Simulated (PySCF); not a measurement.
# Timings for C8H9NO: ωB97X and PBE0

C8H9NO (SMILES O=CNCc1ccccc1) has 19 atoms, and is taken here as neutral and with spin multiplicity 1. An NMR calculation at the PBE0/pcSseg-1 level (215 basis functions) needed 53 s in PySCF, on 1 thread of an Intel Xeon Platinum 8259CL (Cascade Lake). Every run below took under a minute.

Neighbour distances include: C–O 1.21 Å, C–N 1.35 to 1.45 Å, C–C 1.39 to 1.51 Å, N–H 1.01 Å. NMR calculation, computed with PySCF 2.14.0 (with in-house routines). Settings: pcSseg-1 (215 functions); density fitting; continuum solvent, dimethylsulfoxide. PBE0 took 53 s on 1 thread of an Intel Xeon Platinum 8259CL (Cascade Lake). Result: mean C shielding 55.9 ppm, mean H shielding 24.44 ppm, HOMO–LUMO gap 6.71 eV.

Neighbour distances include: C–O 1.21 Å, C–N 1.35 to 1.45 Å, C–C 1.39 to 1.51 Å, N–H 1.01 Å. Single point, computed with PySCF 2.14.0 (with in-house routines). Settings: ma-def2-SVP (225 functions); density fitting. ωB97X-D3(BJ) took 22 s on 1 thread of an Arm Neoverse V1. Result: energy −440.13841 hartree, HOMO–LUMO gap 10.84 eV, dipole 3.81 D.

Times are wall-clock times, each measured once on a host shared with other jobs, which makes it rough. Results belong to these settings; their convergence is not shown here.
